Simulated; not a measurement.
# How long does r²SCAN take for LiMgHSeO2?

LiMgHSeO2 (SMILES [O+]12[LiH-2]34[O+]5[Mg-2]13[Se+2]254) has 6 atoms, and is taken here as neutral and with spin multiplicity 1. A run at the r²SCAN-D4/def2-SVP level (92 basis functions) finished in 0.94 s, on 2 threads of an AMD EPYC 9R45 (Zen 5). Every run below took under ten seconds.

Neighbour distances include: Mg–Se 2.61 Å, Se–O 1.74 to 1.75 Å, Li–Se 2.44 Å, Mg–O 1.92 to 1.93 Å. Single points, run with an electronic-structure code. Each one ran with 2 threads of an AMD EPYC 9R45 (Zen 5).
- r²SCAN-D4 (def2-SVP, 92 functions; no search from other starts): 0.94 s; energy −2759.55840 hartree
- HF (STO-3G, 43 functions): 0.12 s; energy −2726.29270 hartree

No ratio is drawn from the two times, since the runs differ in settings.

The r²SCAN-D4/def2-SVP run was launched with `dft run input.yaml --threads 2 --pin off --max-ram 4350MiB --events-out events.jsonl --progress --plain --runs-dir runs`.

Times are wall-clock times, each measured once on a host shared with other jobs, which makes it rough. The times of the program are those of a development build of December 2026. Unless noted, its times include a search for a lower state from other starts. Results belong to these settings; their convergence is not shown here.
